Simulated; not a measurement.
# How long does CCSD(T) take for C3H11NSSi?

C3H11NSSi (SMILES CN(C)[SiH](C)S) has 17 atoms, and is taken here as neutral and with spin multiplicity 1. A run at the CCSD(T)/def2-SVP level (147 basis functions) needed 27 s, on 4 threads of an Arm Neoverse V1. Every run below took under a minute.

Neighbour distances include: Si–S 2.18 Å, Si–N 1.74 Å, Si–C 1.87 Å, C–N 1.45 Å. Single points, run with an electronic-structure code. Each run used 4 threads of an Arm Neoverse V1.
- MP2 (def2-TZVPP, 362 functions; 14 frozen orbitals): 9.6 s; energy −862.11809 hartree, correlation energy −1.04877 hartree
- CCSD(T) (def2-SVP, 147 functions; 14 frozen orbitals): 27 s; energy −861.57681 hartree, correlation energy −0.94407 hartree

No ratio is drawn from the two times, since the runs differ in settings.

Another geometry was used too. Neighbour distances include: Si–S 2.16 Å, Si–N 1.72 Å, Si–C 1.89 Å, C–N 1.44 to 1.45 Å. Single point, run with an electronic-structure code. Settings: def2-SVP (147 functions); no search from other starts. r²SCAN-D4 took 2.1 s on 4 threads of an Arm Neoverse V1. Result: energy −862.92290 hartree.

The CCSD(T)/def2-SVP run was launched with `dft run input.yaml --threads 4 --pin off --max-ram 7830MiB --events-out events.jsonl --progress --plain --runs-dir runs`.

Each time is the wall time of a single run on a host shared with other jobs, which makes it rough. The program was a development build of December 2026, and later builds may differ in speed. Unless noted, its times include a search for a lower state from other starts. Results belong to these settings; their convergence is not shown here.
